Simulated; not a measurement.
# Ti3Se4 at 8 levels of theory: results, times and hardware

Ti3Se4 has 7 atoms, and is taken here with a charge of +1 and with spin multiplicity 2. A run at the RPA@PBE/def2-SVP level (221 basis functions) finished in 39 s, on 4 threads of an Arm Neoverse V1, building on an earlier run. Every run below took under five minutes.

Neighbour distances: Ti–Se 2.37 to 2.52 Å, Ti–Ti 2.66 to 2.88 Å. Single points, computed with an electronic-structure code. Settings: unrestricted; no search from other starts. Hardware for each run: 4 threads of an Arm Neoverse V1.

| Method | Basis | Energy (hartree) | Correlation energy (hartree) | Wall time | Notes |
| --- | --- | --- | --- | --- | --- |
| PBE-D4 | def2-SVP (221 functions) | −12151.19209 | – | 18 s | started from an earlier run |
| r²SCAN-D4 | def2-TZVP (327 functions) | −12154.63251 | – | 90 s | started from an earlier run; also forces |
| HF | STO-3G (126 functions) | −12013.93687 | – | 15 s |  |
| B3LYP-D4 | def2-TZVP (327 functions) | −12154.90360 | – | 1.8 min | started from an earlier run |
| PBE0-D4 | def2-SVP (221 functions) | −12151.48584 | – | 55 s | started from an earlier run |
| B2PLYP | def2-TZVP (327 functions) | −12152.66498 | – | 3.0 min | 51 frozen orbitals; started from an earlier run |
| MP2 | def2-SVP (221 functions) | −12144.91226 | −1.71477 | 94 s | 51 frozen orbitals; started from an earlier run |
| RPA@PBE | def2-SVP (221 functions) | −12145.62259 | −2.78137 | 39 s | 51 frozen orbitals; started from an earlier run |

No ratio to PBE-D4/def2-SVP is drawn for the higher levels, because of different settings or a start from an earlier run. ⟨S²⟩ of the unrestricted determinant reaches 1.76, against 0.75 for a pure spin state.

The RPA@PBE/def2-SVP run was launched with `dft run in.yaml --threads 4 --pin off --events-out ev --progress --plain --max-ram 6963MiB`.

Each time is the wall time of a single run on a host shared with other jobs, which makes it rough. The program was a development build of December 2026, and later builds may differ in speed. Results belong to these settings; their convergence is not shown here.
